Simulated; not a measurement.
# Timings for CH7ClSi2: SVWN5 and B2GP-PLYP

CH7ClSi2 (SMILES [SiH3]C([SiH3])Cl) has 11 atoms, and is taken here as neutral and with spin multiplicity 3, which need not be its ground state. A run at the B2GP-PLYP/pcseg-2 level (230 basis functions) needed 2.5 min, on 4 threads of an Arm Neoverse V1. Every run below took under five minutes.

Neighbour distances: C–Cl 1.80 Å, Si–C 1.88 Å, Si–H 1.48 to 1.49 Å, C–H 1.09 Å. Single points, run with an electronic-structure code. Each run used 4 threads of an Arm Neoverse V1.
- SVWN5 (STO-3G, 39 functions; restricted open-shell): 1.0 s; energy −1064.70532 hartree
- B2GP-PLYP (pcseg-2, 230 functions; 16 frozen orbitals; unrestricted; also forces): 2.5 min; energy −1080.77006 hartree

No ratio is drawn from the two times, since the runs differ in settings.

The B2GP-PLYP/pcseg-2 run was launched with `dft run in.yaml --threads 4 --pin off --events-out ev --progress --plain --max-ram 10444MiB`.

Times are wall-clock times, each measured once on a host shared with other jobs, which makes it rough. The times of the program are those of a development build of December 2026. Unless noted, its times include a search for a lower state from other starts. Results belong to these settings; their convergence is not shown here.
